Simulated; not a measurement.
# How long does MP2 take for As5Se2?

As5Se2 has 7 atoms, and is taken here with a charge of +1 and with spin multiplicity 1. A run at the MP2/def2-SVP level (224 basis functions) finished in 16 s, on 4 threads of an Arm Neoverse V2, building on an earlier run. Every run below took under a minute.

Neighbour distances: As–Se 2.35 to 2.38 Å, As–As 2.43 to 2.82 Å. Single points, computed with an electronic-structure code. Settings: no search from other starts. Hardware for each run: 4 threads of an Arm Neoverse V2.
- PBE-D4 (def2-TZVP, 336 functions; started from an earlier run): 9.0 s; energy −15980.09515 hartree, HOMO–LUMO gap 2.45 eV
- r²SCAN-D4 (def2-TZVP, 336 functions; started from an earlier run): 21 s; energy −15982.37382 hartree, HOMO–LUMO gap 2.67 eV
- HF (def2-TZVP, 336 functions; started from an earlier run): 23 s; energy −15970.57561 hartree, HOMO–LUMO gap 8.87 eV
- B3LYP-D4 (6-31G, 189 functions): 9.0 s; energy −15980.10153 hartree, HOMO–LUMO gap 3.49 eV
- PBE0-D4 (def2-TZVP, 336 functions; started from an earlier run): 35 s; energy −15980.53447 hartree, HOMO–LUMO gap 4.00 eV
- MP2 (def2-SVP, 224 functions; 63 frozen orbitals; started from an earlier run): 16 s; energy −15970.20634 hartree, correlation energy −1.63849 hartree

No ratio to PBE-D4/def2-TZVP is drawn for the higher levels, because of different settings or a start from an earlier run.

The MP2/def2-SVP run was launched with `dft run in.yaml --threads 4 --pin off --events-out ev --progress --plain --max-ram 6963MiB`.

Each time is the wall time of a single run on a host shared with other jobs, which makes it rough. The program was a development build of December 2026, and later builds may differ in speed. Results belong to these settings; their convergence is not shown here.
